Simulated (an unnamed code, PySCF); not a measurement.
Timings for InH2O2Cl: PBE, CCSD(T) and more

InH2O2Cl has 6 atoms, and is taken here as neutral and with spin multiplicity 1. A run at the CCSD(T)/def2-TZVPP level (182 basis functions) needed 56 s in the unnamed code, on 4 threads of an Arm Neoverse V1.

Neighbour distances: In–Cl 2.31 Å, In–O 1.96 to 1.97 Å, O–H 0.96 Å. The geometry need not be a minimum. Single points, run with the unnamed code. Settings: core potential. Each run used 4 threads of an Arm Neoverse V1.

Method     Basis                       Energy (hartree)  Correlation energy (hartree)  HOMO–LUMO gap (eV)  Wall time  Notes
BLYP-D4    def2-TZVPP (182 functions)  −802.09886        –                             –                   1.4 s
PBE-D4     def2-TZVPP (182 functions)  −801.81848        –                             –                   1.2 s
B97M-V     def2-TZVPP (182 functions)  −801.99146        –                             –                   6.0 s
r²SCAN-D4  def2-TZVPP (182 functions)  −802.12696        –                             –                   2.9 s
B3LYP-D4   def2-TZVPP (182 functions)  −802.24409        –                             –                   1.6 s
PBE0-D4    def2-TZVPP (182 functions)  −801.84700        –                             6.73                1.9 s
ωB97M-V    def2-TZVPP (182 functions)  −802.03940        –                             –                   5.5 s
PBE-QIDH   def2-TZVPP (182 functions)  −801.53866        –                             –                   3.4 s      11 frozen orbitals
MP2        def2-QZVPP (326 functions)  −800.99842        −1.20676                      –                   8.0 s      11 frozen orbitals
RPA@PBE    def2-TZVPP (182 functions)  −801.13621        −1.43246                      –                   4.2 s      11 frozen orbitals
CCSD(T)    def2-TZVPP (182 functions)  −800.77018        −1.00064                      –                   56 s       11 frozen orbitals

With matching settings and hardware, PBE-QIDH/def2-TZVPP took about 2.8 times as long as PBE-D4/def2-TZVPP, RPA@PBE/def2-TZVPP about 3.5 times and CCSD(T)/def2-TZVPP about 47 times. No ratio to PBE-D4/def2-TZVPP is drawn for MP2/def2-QZVPP, since the runs differ in settings.

Another geometry was used too. Neighbour distances: In–Cl 2.29 Å, In–O 1.97 Å, O–H 0.96 Å. Single points, computed with PySCF 2.14.0. Each run used 1 thread of an Intel Xeon at 2.7 GHz.

Method  Basis                      Energy (hartree)  HOMO–LUMO gap (eV)  Dipole (D)  Notes
BP86    STO-3G (48 functions)      −6290.09777       4.02                4.57        also forces
TPSS    def2-SVPD (121 functions)  −801.77315        4.34                3.03        core potential; also forces
HF      STO-3G (48 functions)      −6286.40298       14.31               4.09        also forces
B3LYP   STO-3G (48 functions)      −6289.66045       6.20                4.44        also forces
B2PLYP  STO-3G (48 functions)      −6288.85546       –                   –           25 frozen orbitals

Neighbour distances at the start: In–Cl 2.44 Å, In–O 1.99 Å, O–H 1.01 Å. Geometry optimisations, run with the unnamed code. Settings: def2-SVP (82 functions); core potential.

Method  Energy (hartree)  Dipole (D)  Wall time  Hardware
PBE-D4  −801.44723        0.77        16 s       2 threads, Arm Neoverse V2
r²SCAN  −801.75574        1.84        30 s       1 thread, Intel Xeon 6975P-C (Granite Rapids)
B3LYP   −801.86292        1.74        45 s       1 thread, Arm Neoverse V1

No ratio to PBE-D4 is drawn for r²SCAN or B3LYP, since the runs differ in hardware.

The CCSD(T)/def2-TZVPP run was launched with:
    dft run in.yaml --threads 4 --pin off --events-out ev --progress --plain --max-ram 9574MiB

Each time is the wall time of a single run on a shared host, where other jobs can slow it. The times of the unnamed code are those of a development build of December 2026. Unless noted, its times include a search for a lower state from other starts. Results belong to these settings; their convergence is not shown here.
